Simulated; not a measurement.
How long does r²SCAN take for Mg3SnO4?

The system is a crystal of composition Mg3SnO4. A run at the r²SCAN level (8 atoms, 12×12×4 k mesh) needed 34 s, on 1 thread of an Intel Xeon Gold 6455B (Sapphire Rapids).

Cell: 8 atoms, space group P3m1, edges of 3.477, 3.477 and 11.301 Å, angles of 90°, 90° and 120°, 14.79 Å³ per atom. Single points with forces and stress, computed with an electronic-structure code. Settings: no spin polarisation. Hardware for each run: 1 thread of an Intel Xeon Gold 6455B (Sapphire Rapids).

Method  Basis        k mesh   Gap (eV)  Pressure (GPa)  Largest force (eV/Å)  Wall time
PBE     PAW, 420 eV  6×6×2    1.50      0.0             0.011                 3.5 s
r²SCAN  PAW, 500 eV  12×12×4  1.84      −3.6            0.402                 34 s

No cost ratio is given, since the runs differ in settings.

The r²SCAN run was launched with:
    dft run input.yaml --threads 1 --pin off --max-ram 2560MiB --backend cpu --events-out ev --progress --plain --runs-dir out

Times are wall-clock times, each measured once on a shared host, where other jobs can slow it. The times of the program are those of a development build of December 2026. Gaps are read on the k mesh, which can miss the band edges. The results hold for the settings shown, and need not be converged.
